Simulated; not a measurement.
What PBE and CCSD(T) cost for Hf2S3

Hf2S3 has 5 atoms, and is taken here as neutral and with spin multiplicity 1. A run at the CCSD(T)/def2-TZVP level (191 basis functions) needed 87 s, on 4 threads of an Intel Xeon Platinum 8259CL (Cascade Lake), building on an earlier run.

Neighbour distances: Hf–Hf 3.03 Å, Hf–S 2.21 to 2.43 Å. Single points, computed with an electronic-structure code. Settings: def2-TZVP (191 functions); no search from other starts; core potential; started from an earlier run. Each one ran with 4 threads of an Intel Xeon Platinum 8259CL (Cascade Lake).

Method     Energy (hartree)  Correlation energy (hartree)  HOMO–LUMO gap (eV)  Dipole (D)  Wall time  Notes
PBE-D4     −1290.32456       –                             1.26                8.62        3.7 s      also forces
B97M-V     −1290.47966       –                             1.52                –           10 s
r²SCAN-D4  −1290.73534       –                             1.53                –           6.5 s
BHLYP-D4   −1290.54961       –                             4.13                –           5.5 s
PBE0-D4    −1290.33226       –                             2.88                –           6.5 s
ωB97X-V    −1290.50258       –                             6.37                –           12 s
RPA@PBE    −1289.23384       −1.65092                      –                   –           7.5 s      15 frozen orbitals
CCSD(T)    −1288.83208       −1.15582                      –                   –           87 s       15 frozen orbitals

No ratio to PBE-D4 is drawn for the higher levels, since the runs differ in settings.

The CCSD(T) run was launched with:
    dft run in.yaml --threads 4 --pin off --events-out ev --progress --plain --max-ram 4787MiB

Each time is the wall time of a single run on a host shared with other jobs, which makes it rough. The program was a development build of December 2026, and later builds may differ in speed. Results belong to these settings; their convergence is not shown here.
